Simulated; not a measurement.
# How long does r²SCAN take for Br?

The system is a crystal of composition Br. A run at the r²SCAN level (1 atom, 14×14×22 k mesh) needed 85 s, on 1 thread of an Arm Neoverse N1. Every run below took under five minutes.

Cell: 1 atom, space group P4/mmm, edges of 3.999, 3.999 and 2.565 Å, angles of 90°, 41.01 Å³ per atom. Single points with forces, stress, bands on a path, DOS, Bader charges, populations and fields on a grid, computed with an electronic-structure code. Settings: a 14×14×22 k mesh; no spin polarisation. Each one ran with 1 thread of an Arm Neoverse N1.

| Method | Basis | Gap (eV) | Pressure (GPa) | Wall time |
| --- | --- | --- | --- | --- |
| PBE | PAW, 420 eV | none | 0.0 | 45 s |
| r²SCAN | PAW, 500 eV | none | −0.7 | 85 s |

No cost ratio is given, since the runs differ in settings.

The r²SCAN run was launched with `dft run input.yaml --threads 1 --pin off --max-ram 2560MiB --backend cpu --events-out ev --progress --plain --runs-dir out`.

Each time is the wall time of a single run on a host shared with other jobs, which makes it rough. The times of the program are those of a development build of December 2026. Results belong to these settings; their convergence is not shown here.
